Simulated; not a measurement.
# Timings for MgBH4O: PBE, CCSD(T) and more

MgBH4O has 7 atoms, and is taken here with a charge of +1 and with spin multiplicity 1. A run at the CCSD(T)/def2-TZVPP level (150 basis functions) finished in 27 s, on 2 threads of an Arm Neoverse V1. Every run below took under a minute.

Neighbour distances: Mg–O 2.02 Å, Mg–B 2.26 Å, O–H 0.97 Å, B–H 1.19 Å. Single points, run with an electronic-structure code. Settings: def2-TZVPP (150 functions). Each run used 2 threads of an Arm Neoverse V1.

| Method | Energy (hartree) | Correlation energy (hartree) | HOMO–LUMO gap (eV) | Wall time | Notes |
| --- | --- | --- | --- | --- | --- |
| PBE-D4 | −302.07403 | – | – | 1.3 s |  |
| r²SCAN-D4 | −302.24148 | – | – | 3.0 s |  |
| B3LYP-D4 | −302.36557 | – | – | 1.9 s |  |
| PBE0-D4 | −302.10361 | – | 4.88 | 1.6 s |  |
| ωB97M-V | −302.27142 | – | – | 6.5 s |  |
| CCSD(T) | −301.87446 | −0.58430 | – | 27 s | 3 frozen orbitals |

On like hardware and at like settings, r²SCAN-D4 took about 2.3 times as long as PBE-D4, ωB97M-V about 5.0 times and CCSD(T) about 21 times.

The CCSD(T) run was launched with `dft run in.yaml --threads 2 --pin off --events-out ev --progress --plain --max-ram 4352MiB`.

Each time is the wall time of a single run on a host shared with other jobs, which makes it rough. The times of the program are those of a development build of December 2026. Unless noted, its times include a search for a lower state from other starts. The results hold for the settings shown, and need not be converged.
